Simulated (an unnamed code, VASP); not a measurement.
Cu16CO8: results and run times by method

The system is a supercell of composition Cu16CO8. A run at the HSE06 level (25 atoms, 1×1×1 shifted k mesh) took 52 s in the unnamed code, on 8 threads of an Intel Xeon Platinum 8259CL (Cascade Lake).

Cell: 25 atoms, edges of 7.446 Å, angles of 109.5°, 12.71 Å³ per atom. Single points with forces, computed with the unnamed code. Settings: a 1×1×1 shifted k mesh; no spin polarisation. Each run used 8 threads of an Intel Xeon Platinum 8259CL (Cascade Lake).

Method  Basis                         Gap (eV)  Largest force (eV/Å)  Wall time
LDA     PAW (an earlier set), 420 eV  0.31      0.405                 5.6 s
PBEsol  PAW (an earlier set), 420 eV  0.31      0.182                 6.2 s
r²SCAN  PAW (an earlier set), 500 eV  0.34      0.212                 9.4 s
HSE06   PAW (an earlier set), 420 eV  1.09      0.855                 52 s

At the same numerical settings on the same kind of machine, HSE06 took about 9.4 times as long as LDA. No ratio to LDA is drawn for r²SCAN, since the runs differ in settings. From LDA to HSE06 the gap goes from 0.31 to 1.09 eV. At one k point in this cell, the results of HSE06 may be off.

The cell is the same as above. Single point with forces and stress, computed with VASP 6.6.1. Settings: plane waves to 520 eV with PAW (C, Cu, O); a 1×1×1 shifted k mesh; no spin polarisation; symmetry off. HSE06 (PRECFOCK = Fast) result: pressure −4.0 GPa, largest force 0.773 eV/Å.

The forces show that the atoms are well away from equilibrium.

The HSE06 (unnamed code) run was launched with:
    dft run input.yaml --threads 8 --pin off --max-ram 18841MiB --backend cpu --events-out ev --progress --plain --runs-dir out

Each time is the wall time of a single run on a host shared with other jobs, which makes it rough. The unnamed code was a development build of December 2026, and later builds may differ in speed. Gaps lie between the cell's highest filled and lowest empty level on the k mesh. The 1×1×1 mesh is coarse, and a denser one would cost more. The results hold for the settings shown, and need not be converged.
